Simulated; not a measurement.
# What r²SCAN and PBE0 cost for InH2SeCl3

InH2SeCl3 (SMILES [Cl][In-]([Cl])([Cl])[SeH2+]) has 7 atoms, and is taken here as neutral and with spin multiplicity 3, which need not be its ground state. A run at the PBE0/def2-SVPD level (170 basis functions) took 95 s, on 2 threads of an Intel Xeon 6975P-C (Granite Rapids). Every run below took under five minutes.

Neighbour distances: In–Se 2.85 Å, In–Cl 2.34 to 2.35 Å, Se–H 1.47 Å. Single point, run with an electronic-structure code. Settings: def2-SVPD (170 functions); unrestricted; core potential. PBE0 took 95 s on 2 threads of an Intel Xeon 6975P-C (Granite Rapids). Result: energy −3972.02986 hartree.

Another geometry was used too. Neighbour distances: In–Se 2.98 Å, In–Cl 2.30 to 2.31 Å, Se–H 1.45 Å. Single point, computed with an electronic-structure code. Settings: def2-SVP (122 functions); unrestricted; no search from other starts; core potential. r²SCAN-D4 took 14 s on 2 threads of an Intel Xeon 6975P-C (Granite Rapids). Result: energy −3972.73121 hartree.

The PBE0/def2-SVPD run was launched with `dft run input.yaml --threads 2 --pin off --max-ram 5220MiB --events-out events.jsonl --progress --plain --runs-dir runs`.

Times are wall-clock times, each measured once on a shared host, where other jobs can slow it. The times of the program are those of a development build of December 2026. Unless noted, its times include a search for a lower state from other starts. The results hold for the settings shown, and need not be converged.
